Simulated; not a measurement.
# What PBE and CCSD(T) cost for BCl

BCl has 2 atoms, and is taken here with a charge of +1 and with spin multiplicity 4, which need not be its ground state. A run at the CCSD(T)/def2-QZVPP level (127 basis functions) needed 23 s, on 4 threads of an Arm Neoverse V1. Every run below took under a minute.

Neighbour distances: B–Cl 1.70 Å. Single points, run with an electronic-structure code.

| Method | Basis | Energy (hartree) | Correlation energy (hartree) | Wall time | Hardware | Notes |
| --- | --- | --- | --- | --- | --- | --- |
| PBE | cc-pVDZ (32 functions) | −484.19040 | – | 0.94 s | 1 thread, AMD EPYC 7R13 (Zen 3) | unrestricted |
| B97M-V | cc-pVDZ (32 functions) | −484.30646 | – | 6.0 s | 1 thread, AMD EPYC 7R13 (Zen 3) | unrestricted |
| r²SCAN | cc-pVDZ (32 functions) | −484.38053 | – | 3.4 s | 1 thread, AMD EPYC 7R13 (Zen 3) | unrestricted |
| HF | cc-pVDZ (32 functions) | −483.64836 | – | 0.33 s | 1 thread, AMD EPYC 7R13 (Zen 3) | unrestricted |
| B3LYP | cc-pVDZ (32 functions) | −484.43530 | – | 1.1 s | 1 thread, AMD EPYC 7R13 (Zen 3) | unrestricted |
| PBE0 | cc-pVDZ (32 functions) | −484.23708 | – | 0.49 s | 1 thread, AMD EPYC 7R13 (Zen 3) | unrestricted |
| ωB97M-V | cc-pVDZ (32 functions) | −484.38087 | – | 4.1 s | 1 thread, AMD EPYC 7R13 (Zen 3) | unrestricted |
| B2PLYP | cc-pVDZ (32 functions) | −484.25102 | – | 1.5 s | 1 thread, AMD EPYC 7R13 (Zen 3) | 6 frozen orbitals; unrestricted |
| MP2 | def2-mTZVP (41 functions) | −483.83232 | −0.17686 | 3.6 s | 1 thread, Arm Neoverse N1 | no frozen orbitals; unrestricted; also forces |
| RPA@PBE | cc-pVDZ (32 functions) | −483.89832 | −0.26226 | 1.5 s | 1 thread, AMD EPYC 7R13 (Zen 3) | 6 frozen orbitals; unrestricted |
| FIC-NEVPT4(SD)(3,7) | 6-31G (22 functions) | −483.62840 | – | 1.6 s | 1 thread, Arm Neoverse V2 | frozen core; restricted open-shell; density fitting |
| CCSD(T) | cc-pVDZ (32 functions) | −483.80636 | −0.15801 | 1.5 s | 1 thread, AMD EPYC 7R13 (Zen 3) | 6 frozen orbitals; unrestricted |
| CCSD(T) | def2-QZVPP (127 functions) | −483.91800 | −0.23646 | 23 s | 4 threads, Arm Neoverse V1 | 6 frozen orbitals; unrestricted |
| full CI | 6-31G (22 functions) | −483.63815 | – | 11 s | 1 thread, Arm Neoverse V2 | 6 frozen orbitals; restricted open-shell |

No ratio to PBE/cc-pVDZ is drawn for the higher levels, because of different hardware or settings or searches for a lower state.

The CCSD(T)/def2-QZVPP run was launched with `dft run in.yaml --threads 4 --pin off --events-out ev --progress --plain --max-ram 9574MiB`.

Times are wall-clock times, each measured once on a shared host, where other jobs can slow it. The program was a development build of December 2026, and later builds may differ in speed. Unless noted, its times include a search for a lower state from other starts. The results hold for the settings shown, and need not be converged.
